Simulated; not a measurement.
# CH6AlBSSe at 8 levels of theory: results, times and hardware

CH6AlBSSe has 11 atoms, and is taken here as neutral and with spin multiplicity 1. A run at the CCSD(T)/def2-TZVPP level (278 basis functions) finished in 7.1 min, on 4 threads of an Arm Neoverse V1. Every run below took under ten minutes.

Neighbour distances include: Al–Se 2.35 Å, B–Se 1.91 Å, Al–S 2.19 Å, Al–B 2.42 Å. Single points, computed with an electronic-structure code. Each run used 4 threads of an Arm Neoverse V1.

| Method | Basis | Energy (hartree) | Correlation energy (hartree) | HOMO–LUMO gap (eV) | Dipole (D) | Wall time | Notes |
| --- | --- | --- | --- | --- | --- | --- | --- |
| PBE-D4 | def2-TZVPP (278 functions) | −3108.13076 | – | 3.72 | 2.16 | 4.4 s | also forces |
| r²SCAN-D4 | def2-TZVPP (278 functions) | −3108.79266 | – | 4.23 | 2.30 | 9.5 s | also forces |
| B3LYP-D4 | def2-TZVPP (278 functions) | −3108.99432 | – | 5.37 | 2.14 | 10 s | also forces |
| PBE0-D4 | def2-TZVPP (278 functions) | −3108.28078 | – | 5.77 | – | 6.5 s |  |
| ωB97X-V | def2-TZVPP (278 functions) | −3108.55627 | – | 10.21 | – | 15 s |  |
| B2PLYP | def2-TZVPP (278 functions) | −3108.20339 | – | – | – | 11 s | 21 frozen orbitals |
| MP2 | def2-QZVPP (523 functions) | −3106.71577 | −1.15590 | – | – | 44 s | 21 frozen orbitals |
| CCSD(T) | def2-TZVPP (278 functions) | −3106.39221 | −0.90046 | – | – | 7.1 min | 21 frozen orbitals |

With matching settings and hardware, r²SCAN-D4/def2-TZVPP took about 2.2 times as long as PBE-D4/def2-TZVPP, and B3LYP-D4/def2-TZVPP about 2.3 times. No ratio to PBE-D4/def2-TZVPP is drawn for the other higher levels, since the runs differ in settings.

The CCSD(T)/def2-TZVPP run was launched with `dft run in.yaml --threads 4 --pin off --events-out ev --progress --plain --max-ram 10444MiB`.

Times are wall-clock times, each measured once on a host shared with other jobs, which makes it rough. The times of the program are those of a development build of December 2026. Unless noted, its times include a search for a lower state from other starts. Results belong to these settings; their convergence is not shown here.
